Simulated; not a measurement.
# C4H6F2SSi: results and run times by method

C4H6F2SSi (SMILES FC1=CS[SiH2]CC1F) has 14 atoms, and is taken here as neutral and with spin multiplicity 1. A run at the CCSD(T)/def2-SVP level (150 basis functions) took 65 s, on 4 threads of an Arm Neoverse N1. Every run below took under five minutes.

Neighbour distances include: Si–S 2.16 Å, C–S 1.76 Å, Si–C 1.88 Å, C–F 1.35 to 1.40 Å. Single points, run with an electronic-structure code. Hardware for each run: 4 threads of an Arm Neoverse N1.

| Method | Basis | Energy (hartree) | Correlation energy (hartree) | Wall time | Notes |
| --- | --- | --- | --- | --- | --- |
| MP2 | def2-TZVPP (354 functions) | −1041.90316 | −1.43312 | 22 s | 16 frozen orbitals |
| CCSD(T) | def2-SVP (150 functions) | −1041.02692 | −1.22178 | 65 s | 16 frozen orbitals |

No cost ratio is given, since the runs differ in settings.

Another geometry was used too. Neighbour distances include: Si–S 2.17 Å, C–S 1.74 Å, Si–C 1.90 Å, C–F 1.36 to 1.39 Å. Single point, run with an electronic-structure code. Settings: def2-SVP (150 functions); no search from other starts. r²SCAN-D4 took 4.2 s on 4 threads of an Arm Neoverse N1. Result: energy −1042.69265 hartree.

The CCSD(T)/def2-SVP run was launched with `dft run input.yaml --threads 4 --pin off --max-ram 7830MiB --events-out events.jsonl --progress --plain --runs-dir runs`.

Times are wall-clock times, each measured once on a shared host, where other jobs can slow it. The program was a development build of December 2026, and later builds may differ in speed. Unless noted, its times include a search for a lower state from other starts. The results hold for the settings shown, and need not be converged.
